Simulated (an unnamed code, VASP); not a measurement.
# KMgI3 at 2 levels of theory: results, times and hardware

The system is a crystal of composition KMgI3. A relaxation of cell and atoms at the r²SCAN+rVV10 level (10 atoms, 4×4×4 k mesh) took 63 s in the unnamed code, on 4 threads of an AMD EPYC 7R13 (Zen 3).

Starting cell: 10 atoms, space group I4/mcm, edges of 8.118 Å, angles of 122.1°, 122.1° and 86.5°, 36.58 Å³ per atom. Relaxation of cell and atoms, computed with the unnamed code. Further output: fields on a grid. Settings: plane waves to 500 eV with PAW; a 4×4×4 k mesh; no spin polarisation. r²SCAN+rVV10 took 63 s on 4 threads of an AMD EPYC 7R13 (Zen 3). Result: relaxed volume 36.93 Å³/atom, gap 2.78 eV.

The cell is the same as at the start above. Single point with forces and stress, computed with VASP 6.6.1. Settings: plane waves to 600 eV with PAW (I, K_sv, Mg); a 4×4×4 k mesh; no spin polarisation; PBEsol. Result: gap 2.13 eV, pressure 0.0 GPa.

The r²SCAN+rVV10 run was launched with `dft run input.yaml --threads 4 --pin off --max-ram 4608MiB --backend cpu --events-out ev --progress --plain --runs-dir out`.

Times are wall-clock times, each measured once on a shared host, where other jobs can slow it. The times of the unnamed code are those of a development build of December 2026. Gaps are read on the k mesh, which can miss the band edges. The results hold for the settings shown, and need not be converged.
